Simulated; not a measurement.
# ZnGa47O71 at 2 levels of theory: results, times and hardware

The system is a supercell of composition ZnGa47O71 with a charge of −1 per cell. A run at the HSE06 level (119 atoms, 1×1×1 shifted k mesh) took 54 s, on one NVIDIA GB200 GPU and 8 threads of an Arm Neoverse V2.

Cell: 119 atoms, edges of 12.277, 9.142 and 11.621 Å, angles of 90°, 103.7° and 90°, 10.65 Å³ per atom. Single point with forces, populations and analysis of states, computed with an electronic-structure code. Settings: plane waves to 420 eV with PAW; a 1×1×1 shifted k mesh; no spin polarisation; symmetry off. HSE06 took 54 s on one NVIDIA GB200 GPU and 8 threads of an Arm Neoverse V2. Result: gap 3.07 eV, largest force 0.271 eV/Å.

Starting cell: 119 atoms, edges of 12.277, 9.142 and 11.621 Å, angles of 90°, 103.7° and 90°, 10.65 Å³ per atom. Its atoms' positions may differ from those above. Relaxation of the atoms, run with an electronic-structure code. Further output: populations. Settings: plane waves to 420 eV with PAW; a 1×1×1 shifted k mesh; no spin polarisation; symmetry off. PBEsol took 11 s on one NVIDIA GB200 GPU and 8 threads of an Arm Neoverse V2. Result: gap 1.94 eV.

The HSE06 run was launched with `dft run in.yaml --threads 8 --pin off --max-ram 118750MiB --runs-dir r --events-out ev --progress --plain --backend cuda --devices 0, --max-vram 170GiB`.

Times are wall-clock times, each measured once on a shared host, where other jobs can slow it. Other jobs may have used the GPU too. The program was a development build of December 2026, and later builds may differ in speed. Gaps lie between the cell's highest filled and lowest empty level on the k mesh. Results belong to these settings; their convergence is not shown here.
